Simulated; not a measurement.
C3H5P at 2 levels of theory: results, times and hardware

C3H5P (SMILES CP1C=C1) has 9 atoms, and is taken here as neutral and with spin multiplicity 1. A run at the r²SCAN-D4/def2-SVP level (85 basis functions) needed 1.5 s, on 2 threads of an Intel Xeon at 2.7 GHz.

Neighbour distances: C–P 1.84 to 1.88 Å, C–C 1.31 Å, C–H 1.07 to 1.09 Å. Single points, computed with an electronic-structure code. Each one ran with 2 threads of an Intel Xeon at 2.7 GHz.

Method     Basis                    Energy (hartree)  Wall time  Notes
r²SCAN-D4  def2-SVP (85 functions)  −458.30508        1.5 s      no search from other starts
HF         STO-3G (29 functions)    −451.93124        0.22 s

No cost ratio is given, since the runs differ in settings.

The r²SCAN-D4/def2-SVP run was launched with:
    dft run input.yaml --threads 2 --pin off --max-ram 4350MiB --events-out events.jsonl --progress --plain --runs-dir runs

Times are wall-clock times, each measured once on a shared host, where other jobs can slow it. The times of the program are those of a development build of December 2026. Unless noted, its times include a search for a lower state from other starts. The results hold for the settings shown, and need not be converged.
